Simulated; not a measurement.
# The cost of calculations on C5H4BNS

C5H4BNS (SMILES N#CC1=C(S)BC=C1) has 12 atoms, and is taken here as neutral and with spin multiplicity 1. A run at the r²SCAN-D4/def2-SVP level (136 basis functions) needed 6.3 s, on 2 threads of an AMD EPYC (Zen 3). Every run below took under ten seconds.

Neighbour distances include: C–S 1.74 Å, C–N 1.15 Å, C–C 1.34 to 1.48 Å, B–C 1.55 to 1.59 Å. Single points, run with an electronic-structure code. Hardware for each run: 2 threads of an AMD EPYC (Zen 3).

| Method | Basis | Energy (hartree) | HOMO–LUMO gap (eV) | Wall time | Notes |
| --- | --- | --- | --- | --- | --- |
| r²SCAN-D4 | def2-SVP (136 functions) | −670.14338 | 1.27 | 6.3 s | no search from other starts |
| HF | STO-3G (48 functions) | −660.55476 | – | 0.84 s |  |

No ratio is drawn from the two times, since the runs differ in settings.

The r²SCAN-D4/def2-SVP run was launched with `dft run input.yaml --threads 2 --pin off --max-ram 5220MiB --events-out events.jsonl --progress --plain --runs-dir runs`.

Each time is the wall time of a single run on a host shared with other jobs, which makes it rough. The program was a development build of December 2026, and later builds may differ in speed. Unless noted, its times include a search for a lower state from other starts. The results hold for the settings shown, and need not be converged.
